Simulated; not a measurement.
# What PBE and PBE0 cost for Be3O4

Be3O4 has 7 atoms, and is taken here as neutral and with spin multiplicity 3, which need not be its ground state. A run at the PBE0-D4/def2-TZVPD level (226 basis functions) took 14 s, on 4 threads of an Arm Neoverse V2. Every run below took under a minute.

Neighbour distances: Be–O 1.43 to 1.60 Å, Be–Be 2.08 Å. Single points, computed with an electronic-structure code. Settings: def2-TZVPD (226 functions); unrestricted; no search from other starts. Each one ran with 4 threads of an Arm Neoverse V2.
- PBE-D4 (started from an earlier run): 9.5 s; energy −345.06834 hartree
- r²SCAN-D4 (started from an earlier run): 18 s; energy −345.29589 hartree
- PBE0-D4: 14 s; energy −345.05051 hartree

No ratio to PBE-D4 is drawn for r²SCAN-D4 or PBE0-D4, because of different settings or a start from an earlier run.

The PBE0-D4 run was launched with `dft run in.yaml --threads 4 --pin off --events-out ev --progress --plain --max-ram 4787MiB`.

Each time is the wall time of a single run on a shared host, where other jobs can slow it. The program was a development build of December 2026, and later builds may differ in speed. The results hold for the settings shown, and need not be converged.
